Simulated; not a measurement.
# C3H4Ca at 3 levels of theory: results, times and hardware

C3H4Ca (SMILES CC#[C][CaH]) has 8 atoms, and is taken here as neutral and with spin multiplicity 1. A run at the CCSD(T)/def2-TZVP level (153 basis functions) took 44 s, on 2 threads of an Intel Xeon at 2.5 GHz (Skylake/Cascade Lake). Every run below took under a minute.

Neighbour distances: Ca–C 2.32 Å, C–C 1.24 to 1.46 Å, Ca–H 2.03 Å, C–H 1.10 Å. Single points, computed with an electronic-structure code. Hardware for each run: 2 threads of an Intel Xeon at 2.5 GHz (Skylake/Cascade Lake).
- PBE0 (def2-TZVPD, 183 functions; also forces): 9.6 s; energy −793.94292 hartree, HOMO–LUMO gap 4.56 eV, dipole 3.62 D
- CCSD(T) (def2-TZVP, 153 functions; 8 frozen orbitals): 44 s; energy −793.40609 hartree, correlation energy −0.74635 hartree

No ratio is drawn from the two times, since the runs differ in settings.

Another geometry was used too. Neighbour distances: Ca–C 2.23 Å, C–C 1.21 to 1.46 Å, Ca–H 1.77 Å, C–H 1.09 Å. Single point, run with an electronic-structure code. Settings: def2-SVP (86 functions); no search from other starts. r²SCAN-D4 took 2.6 s on 2 threads of an Intel Xeon at 2.5 GHz (Skylake/Cascade Lake). Result: energy −793.93086 hartree, HOMO–LUMO gap 3.78 eV.

The CCSD(T)/def2-TZVP run was launched with `dft run input.yaml --threads 2 --pin off --max-ram 4350MiB --events-out events.jsonl --progress --plain --runs-dir runs`.

Times are wall-clock times, each measured once on a host shared with other jobs, which makes it rough. The program was a development build of December 2026, and later builds may differ in speed. Unless noted, its times include a search for a lower state from other starts. The results hold for the settings shown, and need not be converged.
